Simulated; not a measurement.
# Ga6P4F6: results and run times by method

Ga6P4F6 has 16 atoms, and is taken here as neutral and with spin multiplicity 1. A run at the RPA@PBE/def2-SVP level (348 basis functions) finished in 11 s, on one NVIDIA H100 GPU and 2 threads of an AMD EPYC 7R13 (Zen 3), building on an earlier run.

Neighbour distances include: Ga–Ga 2.47 Å, Ga–P 2.32 to 2.75 Å, Ga–F 1.77 to 2.06 Å, P–P 2.27 to 2.29 Å. No bond of normal length joins Ga5P4F5 and GaF, which come within 2.29 Å. Single points, run with an electronic-structure code. Settings: no search from other starts.

| Method | Basis | Energy (hartree) | Correlation energy (hartree) | HOMO–LUMO gap (eV) | Wall time | Hardware | Notes |
| --- | --- | --- | --- | --- | --- | --- | --- |
| PBE-D4 | def2-SVP (348 functions) | −13508.85438 | – | 1.86 | 6.0 s | 1 × NVIDIA H100 + 2 threads, AMD EPYC 7R13 (Zen 3) | started from an earlier run |
| r²SCAN-D4 | def2-TZVP (622 functions) | −13514.00315 | – | 2.02 | 8.5 s | 1 × NVIDIA H100 + 2 threads, AMD EPYC 7R13 (Zen 3) | density fitting; started from an earlier run |
| HF | STO-3G (174 functions) | −13341.26948 | – | 8.26 | 86 s | 2 threads, AMD EPYC 7R13 (Zen 3) |  |
| PBE0-D4 | def2-SVP (348 functions) | −13509.15610 | – | 3.37 | 8.0 s | 1 × NVIDIA H100 + 2 threads, AMD EPYC 7R13 (Zen 3) | started from an earlier run |
| PBE-QIDH | def2-TZVP (622 functions) | −13509.33292 | – | – | 9.5 s | 1 × NVIDIA H100 + 2 threads, AMD EPYC 7R13 (Zen 3) | 80 frozen orbitals; density fitting; started from an earlier run |
| MP2 | def2-SVP (348 functions) | −13499.88779 | −2.80911 | – | 6.5 s | 1 × NVIDIA H100 + 2 threads, AMD EPYC 7R13 (Zen 3) | 80 frozen orbitals; started from an earlier run |
| RPA@PBE | def2-SVP (348 functions) | −13500.89411 | −4.09717 | – | 11 s | 1 × NVIDIA H100 + 2 threads, AMD EPYC 7R13 (Zen 3) | 80 frozen orbitals; started from an earlier run |

No ratio to PBE-D4/def2-SVP is drawn for the higher levels, because of different settings or a start from an earlier run.

The RPA@PBE/def2-SVP run was launched with `dft run in.yaml --threads 2 --pin off --events-out ev --progress --plain --max-ram 32768MiB --backend cuda --devices 0, --max-vram 18GiB`.

Times are wall-clock times, each measured once on a shared host, where other jobs can slow it. Other jobs may have used the GPU too. The times of the program are those of a development build of December 2026. The results hold for the settings shown, and need not be converged.
